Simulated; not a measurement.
The cost of calculations on In4P4H16

In4P4H16 has 24 atoms, and is taken here with a charge of +1 and with spin multiplicity 2. A run at the PBE0-D4/def2-SVP level (256 basis functions) took 37 s, on 4 threads of an Arm Neoverse V1.

Neighbour distances: In–P 2.65 Å, In–H 1.73 to 1.74 Å, P–H 1.43 Å. Single points, computed with an electronic-structure code. Settings: def2-SVP (256 functions); unrestricted; no search from other starts; core potential. Hardware for each run: 4 threads of an Arm Neoverse V1.

Method   Energy (hartree)  Wall time  Notes
PBE-D4   −2134.19904       17 s       started from an earlier run
B97M-V   −2134.51172       92 s       started from an earlier run
PBE0-D4  −2134.32570       37 s

No ratio to PBE-D4 is drawn for B97M-V or PBE0-D4, because of different settings or a start from an earlier run.

The PBE0-D4 run was launched with:
    dft run in.yaml --threads 4 --pin off --events-out ev --progress --plain --max-ram 6963MiB

Times are wall-clock times, each measured once on a host shared with other jobs, which makes it rough. The times of the program are those of a development build of December 2026. Results belong to these settings; their convergence is not shown here.
